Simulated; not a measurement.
CH5N2S: results and run times by method

CH5N2S (SMILES NC([NH3+])=S) has 9 atoms, and is taken here with a charge of +1 and with spin multiplicity 1. A run at the MP2/def2-QZVPP level (383 basis functions) finished in 80 s, on 4 threads of an Intel Xeon at 2.5 GHz (Skylake/Cascade Lake). Every run below took under five minutes.

Neighbour distances: C–S 1.60 Å, C–N 1.33 to 1.52 Å, N–H 1.01 to 1.02 Å. Single points, run with an electronic-structure code. Hardware for each run: 4 threads of an Intel Xeon at 2.5 GHz (Skylake/Cascade Lake).

Method     Basis                       Energy (hartree)  Correlation energy (hartree)  Wall time  Notes
LDA        def2-TZVPP                  −545.99292        –                             4.5 s
PBE-D4     def2-TZVPP                  −548.28104        –                             8.7 s
r²SCAN-D4  def2-TZVPP                  −548.51419        –                             15 s
B3LYP-D4   def2-TZVPP                  −548.65046        –                             12 s
PBE0-D4    def2-SVP (85 functions)     −548.00673        –                             2.5 s
ωB97M-V    def2-TZVPP                  −548.53767        –                             23 s
B2PLYP     def2-TZVPP                  −548.37372        –                             15 s       8 frozen orbitals
MP2        def2-QZVPP (383 functions)  −547.85769        −0.80900                      80 s       8 frozen orbitals
CCSD(T)    def2-TZVPP                  −547.84979        −0.81904                      90 s       8 frozen orbitals

No ratio to PBE-D4/def2-TZVPP is drawn for the higher levels, because of different settings or possibly different loads on the hosts.

The MP2/def2-QZVPP run was launched with:
    dft run input.yaml --threads 4 --pin off --max-ram 10240MiB --backend cpu --events-out ev --progress --plain --runs-dir out

Each time is the wall time of a single run on a host shared with other jobs, which makes it rough. The program was a development build of December 2026, and later builds may differ in speed. Unless noted, its times include a search for a lower state from other starts. The results hold for the settings shown, and need not be converged.
